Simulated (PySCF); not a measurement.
# C5H9N: results and run times by method

C5H9N (SMILES NCC1C2CC12) has 15 atoms, and is taken here as neutral and with spin multiplicity 1. A TDDFT calculation at the PBE0/def2-SVPD level (192 basis functions) finished in 26 s in PySCF, on 1 thread of an Arm Neoverse V1. Every run below took under a minute.

Neighbour distances: C–N 1.46 Å, C–C 1.49 to 1.52 Å, N–H 1.02 Å, C–H 1.07 to 1.09 Å. TDDFT calculations with polarisability, computed with PySCF 2.14.0 (with in-house routines). Settings: density fitting. Each run used 1 thread of an Arm Neoverse V1.

| Method | Basis | Lowest singlet excitation (eV) | HOMO–LUMO gap (eV) | Wall time | Notes |
| --- | --- | --- | --- | --- | --- |
| KT2 | cc-pVDZ (129 functions) | 6.00 | 5.91 | 25 s | 1 singlet and 5 triplets; Tamm–Dancoff |
| PBE0 | def2-SVPD (192 functions) | 6.10 | 7.34 | 26 s | 6 singlets and 2 triplets; also fields on a grid |
| WP04 | MINI (39 functions) | 6.07 | 6.54 | 3.2 s | 3 singlets and 5 triplets |

No ratio to KT2/cc-pVDZ is drawn for PBE0/def2-SVPD or WP04/MINI, since the runs differ in settings.

Times are wall-clock times, each measured once on a shared host, where other jobs can slow it. Results belong to these settings; their convergence is not shown here.
